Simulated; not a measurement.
# What HF and r²SCAN cost for C4H5ClF2O

C4H5ClF2O (SMILES FCOCC=C(F)Cl) has 13 atoms, and is taken here as neutral and with spin multiplicity 1. A run at the r²SCAN-D4/def2-SVP level (141 basis functions) needed 1.8 s, on 4 threads of an Arm Neoverse V2. Every run below took under ten seconds.

Neighbour distances include: C–Cl 1.71 Å, C–F 1.34 to 1.38 Å, C–O 1.36 to 1.42 Å, C–C 1.32 to 1.50 Å. Single points, run with an electronic-structure code. Each one ran with 4 threads of an Arm Neoverse V2.
- r²SCAN-D4 (def2-SVP, 141 functions; no search from other starts): 1.8 s; energy −889.78504 hartree
- HF (STO-3G, 49 functions): 0.18 s; energy −876.97931 hartree

No cost ratio is given, since the runs differ in settings.

The r²SCAN-D4/def2-SVP run was launched with `dft run input.yaml --threads 4 --pin off --max-ram 7830MiB --events-out events.jsonl --progress --plain --runs-dir runs`.

Each time is the wall time of a single run on a host shared with other jobs, which makes it rough. The times of the program are those of a development build of December 2026. Unless noted, its times include a search for a lower state from other starts. The results hold for the settings shown, and need not be converged.
